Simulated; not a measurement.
# What PBE and CCSD(T) cost for CH4NSi

CH4NSi has 7 atoms, and is taken here as neutral and with spin multiplicity 2. A run at the CCSD(T)/def2-TZVPP level (160 basis functions) needed 67 s, on 2 threads of an Arm Neoverse V1. Every run below took under five minutes.

Neighbour distances include: Si–C 1.85 Å, C–N 1.33 Å, Si–H 1.54 Å, N–H 1.01 Å. Single points, run with an electronic-structure code. Settings: def2-TZVPP (160 functions); unrestricted. Each run used 2 threads of an Arm Neoverse V1.

| Method | Energy (hartree) | Correlation energy (hartree) | Wall time | Notes |
| --- | --- | --- | --- | --- |
| PBE-D4 | −384.45467 | – | 4.4 s |  |
| r²SCAN-D4 | −384.63452 | – | 9.5 s |  |
| B3LYP-D4 | −384.75054 | – | 4.3 s |  |
| PBE0-D4 | −384.48497 | – | 4.6 s |  |
| ωB97M-V | −384.65156 | – | 12 s |  |
| CCSD(T) | −384.06870 | −0.52609 | 67 s | 7 frozen orbitals |

No ratio to PBE-D4 is drawn for the higher levels, because of different settings or searches for a lower state.

The CCSD(T) run was launched with `dft run in.yaml --threads 2 --pin off --events-out ev --progress --plain --max-ram 4352MiB`.

Times are wall-clock times, each measured once on a shared host, where other jobs can slow it. The program was a development build of December 2026, and later builds may differ in speed. Unless noted, its times include a search for a lower state from other starts. Results belong to these settings; their convergence is not shown here.
